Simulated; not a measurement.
# Timings for CHClOSSi: BHLYP and PBE0

CHClOSSi (SMILES OSC#[Si]Cl) has 6 atoms, and is taken here as neutral and with spin multiplicity 1. A geometry optimisation at the PBE0-D4/def2-SVP level (87 basis functions) took 52 s, on 1 thread of an Arm Neoverse V1. Every run below took under five minutes.

Neighbour distances at the start include: Si–Cl 2.12 Å, S–O 1.74 Å, C–S 1.56 Å, Si–C 1.80 Å. Geometry optimisation, computed with an electronic-structure code. Settings: def2-SVP (87 functions). PBE0-D4 took 52 s on 1 thread of an Arm Neoverse V1. Result: energy −1260.76587 hartree, dipole 3.61 D.

Neighbour distances at the start include: Si–Cl 2.03 Å, S–O 1.73 Å, C–S 1.59 Å, Si–C 1.77 Å. Geometry optimisation, run with an electronic-structure code. Settings: def2-SVP (87 functions). BHLYP took 79 s on 1 thread of an Arm Neoverse V1. Result: energy −1261.22229 hartree, dipole 3.56 D.

The PBE0-D4 run was launched with `dft run input.yaml --threads 1 --pin off --max-ram 2560MiB --backend cpu --events-out ev --progress --plain --runs-dir out`.

Times are wall-clock times, each measured once on a host shared with other jobs, which makes it rough. The program was a development build of December 2026, and later builds may differ in speed. Unless noted, its times include a search for a lower state from other starts. Results belong to these settings; their convergence is not shown here.
